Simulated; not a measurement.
# What HF and r²SCAN cost for C2H5AlFGa

C2H5AlFGa has 10 atoms, and is taken here as neutral and with spin multiplicity 1. A run at the r²SCAN-D4/def2-SVP level (117 basis functions) finished in 2.0 s, on 2 threads of an Arm Neoverse V2. Every run below took under ten seconds.

Neighbour distances include: Ga–Al 2.64 Å, Al–F 1.65 Å, Al–C 1.99 Å, C–C 1.33 Å. Single points, computed with an electronic-structure code. Each run used 2 threads of an Arm Neoverse V2.
- r²SCAN-D4 (def2-SVP, 117 functions; no search from other starts): 2.0 s; energy −2345.76429 hartree
- HF (STO-3G, 47 functions): 0.72 s; energy −2315.53905 hartree

No ratio is drawn from the two times, since the runs differ in settings.

The r²SCAN-D4/def2-SVP run was launched with `dft run input.yaml --threads 2 --pin off --max-ram 4350MiB --events-out events.jsonl --progress --plain --runs-dir runs`.

Each time is the wall time of a single run on a shared host, where other jobs can slow it. The times of the program are those of a development build of December 2026. Unless noted, its times include a search for a lower state from other starts. The results hold for the settings shown, and need not be converged.
